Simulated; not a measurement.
Timings for GaAlPH5: PBE0 and CCSD(T)

GaAlPH5 (SMILES [AlH2][PH][GaH2]) has 8 atoms, and is taken here as neutral and with spin multiplicity 1. A run at the CCSD(T)/def2-TZVP level (152 basis functions) needed 11 s, on 2 threads of an Intel Xeon 6975P-C (Granite Rapids).

Neighbour distances include: Ga–P 2.30 Å, Al–P 2.30 Å, Ga–H 1.57 Å, P–H 1.42 Å. Single points, computed with an electronic-structure code. Hardware for each run: 2 threads of an Intel Xeon 6975P-C (Granite Rapids).

Method   Basis                       Energy (hartree)  Correlation energy (hartree)  HOMO–LUMO gap (eV)  Dipole (D)  Wall time  Notes
PBE0     def2-TZVPD (185 functions)  −2511.15545       –                             5.31                0.51        4.8 s      also forces
CCSD(T)  def2-TZVP (152 functions)   −2509.35041       −0.51333                      –                   –           11 s       19 frozen orbitals

No ratio is drawn from the two times, since the runs differ in settings.

The CCSD(T)/def2-TZVP run was launched with:
    dft run input.yaml --threads 2 --pin off --max-ram 4350MiB --events-out events.jsonl --progress --plain --runs-dir runs

Times are wall-clock times, each measured once on a host shared with other jobs, which makes it rough. The times of the program are those of a development build of December 2026. Unless noted, its times include a search for a lower state from other starts. The results hold for the settings shown, and need not be converged.
